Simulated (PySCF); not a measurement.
# What revPBE and CAM-B3LYP cost for GdNH3F3

GdNH3F3 has 8 atoms, and is taken here with a charge of −1 and with spin multiplicity 1. A run at the CAM-B3LYP level (102 basis functions) took 5.7 s in PySCF, on 2 threads of an Arm Neoverse V2, building on an earlier run. Every run below took under ten seconds.

Neighbour distances: Gd–F 2.23 Å, Gd–N 2.73 Å, N–H 1.02 Å. Single points with forces, run with PySCF 2.14.0. Settings: Gd lcecp-0-SVP with ECP54, F def2-SVP, N def2-SVP, H def2-SVP (102 functions); density fitting; 8 f electrons in the core, outside the multiplicity; started from an earlier run. Each one ran with 2 threads of an Arm Neoverse V2.
- revPBE: 4.6 s; energy −385.87579 hartree, HOMO–LUMO gap 3.54 eV
- CAM-B3LYP: 5.7 s; energy −385.83529 hartree, HOMO–LUMO gap 8.00 eV

No cost ratio is given, because of a start from an earlier run.

The CAM-B3LYP run was launched with `OMP_NUM_THREADS=2 python run.py`.

Times are wall-clock times, each measured once on a host shared with other jobs, which makes it rough. The results hold for the settings shown, and need not be converged.
